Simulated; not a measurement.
# What PBE and r²SCAN cost for Be2MnPt

The system is a crystal of composition Be2MnPt. A relaxation of cell and atoms at the r²SCAN level (4 atoms, 14×14×14 k mesh) needed 2.1 min, on 1 thread of an Arm Neoverse V1. Every run below took under five minutes.

Starting cell: 4 atoms, space group Fm-3m, edges of 3.974 Å, angles of 60°, 11.09 Å³ per atom. Relaxations of cell and atoms, computed with an electronic-structure code. Further output: populations. Settings: a 14×14×14 k mesh; spin-polarised.
- PBE (plane waves to 420 eV with PAW): 69 s on 1 thread of an Arm Neoverse V2; relaxed volume 10.92 Å³/atom, no gap, net moment 3.04 μB
- r²SCAN (plane waves to 500 eV with PAW): 2.1 min on 1 thread of an Arm Neoverse V1; relaxed volume 11.04 Å³/atom, no gap, net moment 3.49 μB

No ratio is drawn from the two times, since the runs differ in hardware and settings.

The r²SCAN run was launched with `dft run input.yaml --threads 1 --pin off --max-ram 2560MiB --backend cpu --events-out ev --progress --plain --runs-dir out`.

Times are wall-clock times, each measured once on a host shared with other jobs, which makes it rough. The program was a development build of December 2026, and later builds may differ in speed. With spin, its times can include a search for a lower state. Some runs may not have reached the lowest state. The results hold for the settings shown, and need not be converged.
